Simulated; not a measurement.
# How long does SC-NEVPT2 take for Al2NHF4?

Al2NHF4 has 8 atoms, and is taken here as neutral and with spin multiplicity 1. A run at the SC-NEVPT2(6,6)/cc-pVDZ-DK level (111 basis functions) needed 30 s, on 1 thread of an Intel Xeon at 2.7 GHz. Every run below took under a minute.

Neighbour distances: Al–F 1.64 Å, Al–N 1.79 Å, N–H 1.02 Å. Single points, computed with an electronic-structure code. Each one ran with 1 thread of an Intel Xeon at 2.7 GHz.
- HF (def2-SVP, 111 functions; also forces): 9.0 s; energy −936.49875 hartree, HOMO–LUMO gap 13.67 eV, dipole 1.74 D
- B3LYP (6-31G*, 115 functions; also forces): 28 s; energy −939.95830 hartree, HOMO–LUMO gap 6.58 eV, dipole 1.60 D
- PBE0 (def2-SVP, 111 functions; also forces): 15 s; energy −938.77904 hartree, HOMO–LUMO gap 7.34 eV, dipole 1.66 D
- RPA@HF (pcseg-0, 73 functions; 15 frozen orbitals; low accuracy setting): 1.4 s; energy −935.79659 hartree, correlation energy −0.67382 hartree
- SC-NEVPT2(6,6) (cc-pVDZ-DK, 111 functions; frozen core; density fitting; low accuracy setting): 30 s; energy −939.26577 hartree

With matching settings and hardware, PBE0/def2-SVP took about 1.6 times as long as HF/def2-SVP. No ratio to HF/def2-SVP is drawn for B3LYP/6-31G*, RPA@HF/pcseg-0 or SC-NEVPT2(6,6)/cc-pVDZ-DK, since the runs differ in settings.

The SC-NEVPT2(6,6)/cc-pVDZ-DK run was launched with `dft run molecule.yaml --threads 1 --pin off --max-ram 3480MiB --events-out events.jsonl --progress --plain --runs-dir runs`.

Each time is the wall time of a single run on a host shared with other jobs, which makes it rough. The times of the program are those of a development build of December 2026. Unless noted, its times include a search for a lower state from other starts. The results hold for the settings shown, and need not be converged.
